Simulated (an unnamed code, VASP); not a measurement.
What r²SCAN cost for Hf17N8O21

The system is an interface cell of composition Hf17N8O21. A relaxation of the atoms at the r²SCAN+rVV10 level (46 atoms, 9×9×1 k mesh) needed 55 s in the unnamed code, on one NVIDIA H100 GPU and 4 threads of an AMD EPYC 7R13 (Zen 3).

Starting cell: 46 atoms, edges of 6.182, 6.182 and 26.958 Å, angles of 90°, 90° and 120°. Relaxation of the atoms, run with the unnamed code. Settings: plane waves to 500 eV with PAW (an earlier set); a 9×9×1 k mesh; no spin polarisation. r²SCAN+rVV10 took 55 s on one NVIDIA H100 GPU and 4 threads of an AMD EPYC 7R13 (Zen 3). Result: no gap.

Another structure of this composition: 46 atoms, edges of 6.126, 6.126 and 26.837 Å, angles of 90°, 90° and 120°. Single point with forces and stress, computed with VASP 6.6.1. Settings: plane waves to 520 eV with PAW (Hf_pv, N, O); a 4×4×1 k mesh; no spin polarisation; LDA. Result: no gap, largest force 0.139 eV/Å.

Times are wall-clock times, each measured once on a host shared with other jobs, which makes it rough. Other jobs may have used the GPU too. The unnamed code was a development build of December 2026, and later builds may differ in speed. The results hold for the settings shown, and need not be converged.
